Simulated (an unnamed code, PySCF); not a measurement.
# The cost of calculations on C4H10O2S

C4H10O2S (SMILES COC(OC)SC) has 17 atoms, and is taken here as neutral and with spin multiplicity 1. A run at the CCSD(T)/def2-SVP level (152 basis functions) finished in 40 s in the unnamed code, on 4 threads of an Arm Neoverse V2.

Neighbour distances: C–S 1.81 to 1.83 Å, C–O 1.37 to 1.42 Å, C–H 1.08 to 1.11 Å. NMR calculations with field gradients, run with PySCF 2.14.0 (with in-house routines). Settings: density fitting. Each one ran with 1 thread of an Arm Neoverse V2.

| Method | Basis | Mean C shielding (ppm) | Mean H shielding (ppm) | HOMO–LUMO gap (eV) | Notes |
| --- | --- | --- | --- | --- | --- |
| OLYP | 6-311+G(2d,p) (257 functions) | 126.4 | 28.56 | 4.48 | also a triplet excitation |
| PBE0 | pcSseg-1 (176 functions) | 126.5 | 28.45 | 7.60 |  |

Another geometry was used too. Neighbour distances: C–S 1.82 to 1.84 Å, C–O 1.38 to 1.42 Å, C–H 1.10 to 1.12 Å. Single points, computed with the unnamed code. Hardware for each run: 4 threads of an Arm Neoverse V2.

| Method | Basis | Energy (hartree) | Correlation energy (hartree) | Wall time | Notes |
| --- | --- | --- | --- | --- | --- |
| MP2 | def2-TZVPP (368 functions) | −705.99907 | −1.34875 | 9.6 s | 11 frozen orbitals |
| CCSD(T) | def2-SVP (152 functions) | −705.33298 | −1.17815 | 40 s | 11 frozen orbitals |

No cost ratio is given, since the runs differ in settings.

Another geometry was used too. Neighbour distances: C–S 1.81 to 1.85 Å, C–O 1.37 to 1.42 Å, C–H 1.08 to 1.12 Å. Single point, run with the unnamed code. Settings: def2-SVP (152 functions); no search from other starts. r²SCAN-D4 took 1.7 s on 4 threads of an Arm Neoverse V2. Result: energy −706.49205 hartree.

The CCSD(T)/def2-SVP run was launched with `dft run input.yaml --threads 4 --pin off --max-ram 7830MiB --events-out events.jsonl --progress --plain --runs-dir runs`.

Times are wall-clock times, each measured once on a shared host, where other jobs can slow it. The times of the unnamed code are those of a development build of December 2026. Unless noted, its times include a search for a lower state from other starts. The results hold for the settings shown, and need not be converged.
